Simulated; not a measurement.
# How long does HSE06 take for GeSi16C15?

The system is a supercell of composition GeSi16C15 with a charge of −1 per cell. A run at the HSE06 level (32 atoms, 1×1×1 shifted k mesh) took 33 s, on 8 threads of an Arm Neoverse V1, building on an earlier run. Every run below took under a minute.

Cell: 32 atoms, edges of 7.586 Å, angles of 109.5°, 10.50 Å³ per atom. Single points with forces, run with an electronic-structure code. Settings: a 1×1×1 shifted k mesh; spin-polarised; total moment held. Hardware for each run: 8 threads of an Arm Neoverse V1.

| Method | Basis | Gap (eV) | Largest force (eV/Å) | Net moment (μB) | Wall time | Notes |
| --- | --- | --- | --- | --- | --- | --- |
| PBE | PAW (an earlier set), 550 eV | 0.68 | 0.010 | 1.00 | 4.9 s |  |
| r²SCAN | PAW (an earlier set), 500 eV | 1.14 | 0.235 | 1.00 | 8.8 s |  |
| HSE06 | PAW (an earlier set), 420 eV | – | 0.068 | – | 33 s | started from an earlier run; also populations, field gradients and analysis of states |

No ratio to PBE is drawn for r²SCAN or HSE06, since the runs differ in settings. At one k point in this cell, the results of HSE06 may be off.

The HSE06 run was launched with `dft run input.yaml --threads 8 --pin off --max-ram 19783MiB --backend cpu --events-out ev --progress --plain --runs-dir out`.

Times are wall-clock times, each measured once on a shared host, where other jobs can slow it. The program was a development build of December 2026, and later builds may differ in speed. With spin, its times can include a search for a lower state. Gaps lie between the cell's highest filled and lowest empty level on the k mesh. The 1×1×1 mesh is coarse, and a denser one would cost more. Results belong to these settings; their convergence is not shown here.
